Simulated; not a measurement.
# How long does PBE0 take for Si2NH6Br?

Si2NH6Br (SMILES [SiH3]N[SiH2]Br) has 10 atoms, and is taken here as neutral and with spin multiplicity 3, which need not be its ground state. A run at the PBE0/def2-TZVPD level (234 basis functions) needed 37 s, on 2 threads of an Arm Neoverse V1. Every run below took under a minute.

Neighbour distances: Si–Br 2.24 Å, Si–N 1.72 to 1.75 Å, Si–H 1.49 to 1.50 Å, N–H 1.02 Å. Single point, computed with an electronic-structure code. Settings: def2-TZVPD (234 functions); unrestricted. PBE0 took 37 s on 2 threads of an Arm Neoverse V1. Result: energy −3210.81431 hartree.

Another geometry was used too. Neighbour distances: Si–Br 2.22 Å, Si–N 1.72 to 1.74 Å, Si–H 1.45 to 1.46 Å, N–H 1.01 Å. Single point, run with an electronic-structure code. Settings: def2-SVP (112 functions); unrestricted; no search from other starts. r²SCAN-D4 took 6.0 s on 2 threads of an Arm Neoverse V1. Result: energy −3210.73632 hartree.

The PBE0/def2-TZVPD run was launched with `dft run input.yaml --threads 2 --pin off --max-ram 4350MiB --events-out events.jsonl --progress --plain --runs-dir runs`.

Each time is the wall time of a single run on a host shared with other jobs, which makes it rough. The program was a development build of December 2026, and later builds may differ in speed. Unless noted, its times include a search for a lower state from other starts. The results hold for the settings shown, and need not be converged.
